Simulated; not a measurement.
# What HF and r²SCAN cost for CHLiPSb

CHLiPSb has 5 atoms, and is taken here as neutral and with spin multiplicity 1. A run at the r²SCAN-D4/def2-SVP level (72 basis functions) needed 3.9 s, on 1 thread of an Arm Neoverse N1. Every run below took under ten seconds.

Neighbour distances include: C–Sb 1.94 Å, C–P 1.72 Å, Li–P 2.34 Å, Li–C 2.06 Å. Single points, run with an electronic-structure code. Each run used 1 thread of an Arm Neoverse N1.
- r²SCAN-D4 (def2-SVP, 72 functions; no search from other starts; core potential): 3.9 s; energy −627.66798 hartree
- HF (STO-3G, 47 functions): 1.3 s; energy −6633.51727 hartree

No cost ratio is given, since the runs differ in settings.

The r²SCAN-D4/def2-SVP run was launched with `dft run input.yaml --threads 1 --pin off --max-ram 2610MiB --events-out events.jsonl --progress --plain --runs-dir runs`.

Times are wall-clock times, each measured once on a shared host, where other jobs can slow it. The program was a development build of December 2026, and later builds may differ in speed. Unless noted, its times include a search for a lower state from other starts. Results belong to these settings; their convergence is not shown here.
